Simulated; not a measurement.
# What r²SCAN and PBE0 cost for BNH4OCl2

BNH4OCl2 has 9 atoms, and is taken here as neutral and with spin multiplicity 1. A geometry optimisation at the PBE0/def2-SVP level (98 basis functions) finished in 33 s, on 2 threads of an AMD EPYC 7R43 (Zen 3).

Neighbour distances at the start: B–Cl 1.75 to 1.77 Å, B–O 1.38 Å, O–H 0.96 Å, N–H 1.02 to 1.04 Å. No bond of normal length joins BHOCl2 and NH3, which come within 2.22 Å. Geometry optimisation, computed with an electronic-structure code. Settings: def2-SVP (98 functions). PBE0 took 33 s on 2 threads of an AMD EPYC 7R43 (Zen 3). Result: energy −1076.91953 hartree, dipole 5.14 D.

Neighbour distances at the start: B–Cl 1.76 to 1.77 Å, B–O 1.38 Å, O–H 0.97 Å, N–H 1.02 to 1.04 Å. No bond of normal length joins BHOCl2 and NH3, which come within 2.22 Å. Geometry optimisation, computed with an electronic-structure code. Settings: 6-31G* (91 functions). r²SCAN-D4 took 55 s on 2 threads of an Arm Neoverse V2. Result: energy −1077.61178 hartree, dipole 5.41 D.

The PBE0/def2-SVP run was launched with `dft run input.yaml --threads 2 --pin off --max-ram 3072MiB --backend cpu --events-out ev --progress --plain --runs-dir out`.

Each time is the wall time of a single run on a shared host, where other jobs can slow it. The times of the program are those of a development build of December 2026. Unless noted, its times include a search for a lower state from other starts. The results hold for the settings shown, and need not be converged.
